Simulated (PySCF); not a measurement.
# How long does PBE0 take for C3H9AlF2S?

C3H9AlF2S (SMILES C[S+]([AlH3-])CC(F)F) has 16 atoms, and is taken here as neutral and with spin multiplicity 1. An NMR calculation at the PBE0/pcSseg-1 level (178 basis functions) needed 47 s in PySCF, on 1 thread of an Arm Neoverse N1.

Neighbour distances include: Al–S 2.48 Å, C–S 1.80 to 1.81 Å, C–F 1.35 Å, C–C 1.51 Å. TDDFT calculation with polarisability, run with PySCF 2.14.0 (with in-house routines). Settings: def2-SVPD (229 functions); density fitting; continuum solvent, acetone. CAM-B3LYP (6 singlets) took 91 s on 1 thread of an Arm Neoverse N1. Result: lowest singlet excitation 6.55 eV, HOMO–LUMO gap 10.20 eV.

The geometry is the same as above. NMR calculation, computed with PySCF 2.14.0 (with in-house routines). Settings: pcSseg-1 (178 functions); density fitting; continuum solvent, benzene. PBE0 took 47 s on 1 thread of an Arm Neoverse N1. Result: mean C shielding 122.9 ppm, mean H shielding 27.87 ppm, HOMO–LUMO gap 7.98 eV.

Times are wall-clock times, each measured once on a host shared with other jobs, which makes it rough. The results hold for the settings shown, and need not be converged.
